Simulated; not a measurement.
# TiO at 4 levels of theory: results, times and hardware

The system is a crystal of composition TiO. A relaxation of cell and atoms at the HSE06 level (4 atoms, 6×6×4 k mesh) needed 1.9 min, on one NVIDIA H100 GPU and 2 threads of an AMD EPYC 7R13 (Zen 3). Every run below took under five minutes.

Starting cell: 4 atoms, space group P6_3/mmc, edges of 2.852, 2.852 and 5.568 Å, angles of 90°, 90° and 120°, 9.80 Å³ per atom. Relaxations of cell and atoms, computed with an electronic-structure code. Settings: no spin polarisation.

| Method | Basis | k mesh | Relaxed volume (Å³/atom) | Gap (eV) | Wall time | Hardware | Notes |
| --- | --- | --- | --- | --- | --- | --- | --- |
| PBE | PAW, 420 eV | 18×18×8 | 9.76 | none | 68 s | 1 thread, Intel Xeon at 2.5 GHz (Skylake/Cascade Lake) |  |
| r²SCAN+U | PAW, 500 eV | 12×12×6 | 9.89 | 0.11 | 2.0 min | 1 thread, Intel Xeon at 2.5 GHz (Skylake/Cascade Lake) | U = 4 eV on Ti; also fields on a grid |
| HSE06 | PAW, 420 eV | 6×6×4 | 9.44 | 0.35 | 1.9 min | 1 × NVIDIA H100 + 2 threads, AMD EPYC 7R13 (Zen 3) |  |
| PBE0 | PAW, 420 eV | 6×6×4 | 9.44 | 0.99 | 2.1 min | 1 × NVIDIA H100 + 2 threads, AMD EPYC 7R13 (Zen 3) |  |

No ratio to PBE is drawn for r²SCAN+U, HSE06 or PBE0, since the runs differ in hardware or settings.

The r²SCAN+U run was launched with `dft run input.yaml --threads 1 --pin off --max-ram 2560MiB --backend cpu --events-out ev --progress --plain --runs-dir out`.

Each time is the wall time of a single run on a shared host, where other jobs can slow it. Other jobs may have used the GPU too. The times of the program are those of a development build of December 2026. Gaps are read on the k mesh, which can miss the band edges. Results belong to these settings; their convergence is not shown here.
